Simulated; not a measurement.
# How long does CCSD(T) take for C2H7BeS?

C2H7BeS (SMILES [CH3][Be][SH+]C) has 11 atoms, and is taken here with a charge of +1 and with spin multiplicity 1. A run at the CCSD(T)/def2-TZVP level (160 basis functions) took 38 s, on 2 threads of an Intel Xeon at 2.5 GHz (Skylake/Cascade Lake). Every run below took under a minute.

Neighbour distances include: C–S 1.85 Å, Be–S 2.07 Å, Be–C 1.64 Å, S–H 1.37 Å. Single points, computed with an electronic-structure code. Each run used 2 threads of an Intel Xeon at 2.5 GHz (Skylake/Cascade Lake).

| Method | Basis | Energy (hartree) | Correlation energy (hartree) | HOMO–LUMO gap (eV) | Wall time | Notes |
| --- | --- | --- | --- | --- | --- | --- |
| PBE0 | def2-TZVPD (205 functions) | −492.89016 | – | 6.84 | 9.9 s | also forces |
| CCSD(T) | def2-TZVP (160 functions) | −492.45397 | −0.65614 | – | 38 s | 7 frozen orbitals |

No ratio is drawn from the two times, since the runs differ in settings.

Another geometry was used too. Neighbour distances include: C–S 1.83 Å, Be–S 2.05 Å, Be–C 1.68 Å, S–H 1.34 Å. Single point, computed with an electronic-structure code. Settings: def2-SVP (90 functions); no search from other starts. r²SCAN-D4 took 2.4 s on 2 threads of an Intel Xeon at 2.5 GHz (Skylake/Cascade Lake). Result: energy −492.81674 hartree.

The CCSD(T)/def2-TZVP run was launched with `dft run input.yaml --threads 2 --pin off --max-ram 4350MiB --events-out events.jsonl --progress --plain --runs-dir runs`.

Each time is the wall time of a single run on a shared host, where other jobs can slow it. The program was a development build of December 2026, and later builds may differ in speed. Unless noted, its times include a search for a lower state from other starts. Results belong to these settings; their convergence is not shown here.
